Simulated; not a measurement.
# The cost of calculations on C5H10NS

C5H10NS (SMILES CC#[N+]CCSC) has 17 atoms, and is taken here with a charge of +1 and with spin multiplicity 1. A run at the CCSD(T)/def2-SVP level (152 basis functions) needed 38 s, on 4 threads of an Arm Neoverse V1.

Neighbour distances: C–S 1.82 Å, C–N 1.15 to 1.44 Å, C–C 1.45 to 1.54 Å, C–H 1.10 Å. Single points, run with an electronic-structure code. Hardware for each run: 4 threads of an Arm Neoverse V1.

| Method | Basis | Energy (hartree) | Correlation energy (hartree) | Wall time | Notes |
| --- | --- | --- | --- | --- | --- |
| MP2 | def2-TZVPP (368 functions) | −648.19386 | −1.19663 | 11 s | 11 frozen orbitals |
| CCSD(T) | def2-SVP (152 functions) | −647.66160 | −1.08232 | 38 s | 11 frozen orbitals |

No ratio is drawn from the two times, since the runs differ in settings.

Another geometry was used too. Neighbour distances: C–S 1.81 to 1.82 Å, C–N 1.15 to 1.38 Å, C–C 1.40 to 1.54 Å, C–H 1.09 Å. Single point, computed with an electronic-structure code. Settings: def2-SVP (152 functions); no search from other starts. r²SCAN-D4 took 2.2 s on 4 threads of an Arm Neoverse V1. Result: energy −648.72314 hartree.

The CCSD(T)/def2-SVP run was launched with `dft run input.yaml --threads 4 --pin off --max-ram 7830MiB --events-out events.jsonl --progress --plain --runs-dir runs`.

Times are wall-clock times, each measured once on a shared host, where other jobs can slow it. The times of the program are those of a development build of December 2026. Unless noted, its times include a search for a lower state from other starts. The results hold for the settings shown, and need not be converged.
